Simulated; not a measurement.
# What HF and r²SCAN cost for CH2AlGaSi

CH2AlGaSi has 6 atoms, and is taken here as neutral and with spin multiplicity 1. A run at the r²SCAN-D4/def2-SVP level (92 basis functions) took 1.8 s, on 2 threads of an Arm Neoverse V1. Every run below took under ten seconds.

Neighbour distances include: Ga–C 2.07 Å, Al–Si 2.53 Å, Si–C 1.78 Å, Al–C 1.98 Å. Single points, computed with an electronic-structure code. Each run used 2 threads of an Arm Neoverse V1.

| Method | Basis | Energy (hartree) | Wall time | Notes |
| --- | --- | --- | --- | --- |
| r²SCAN-D4 | def2-SVP (92 functions) | −2495.46658 | 1.8 s | no search from other starts |
| HF | STO-3G (43 functions) | −2463.85813 | 1.2 s |  |

No ratio is drawn from the two times, since the runs differ in settings.

The r²SCAN-D4/def2-SVP run was launched with `dft run input.yaml --threads 2 --pin off --max-ram 4350MiB --events-out events.jsonl --progress --plain --runs-dir runs`.

Times are wall-clock times, each measured once on a host shared with other jobs, which makes it rough. The program was a development build of December 2026, and later builds may differ in speed. Unless noted, its times include a search for a lower state from other starts. The results hold for the settings shown, and need not be converged.
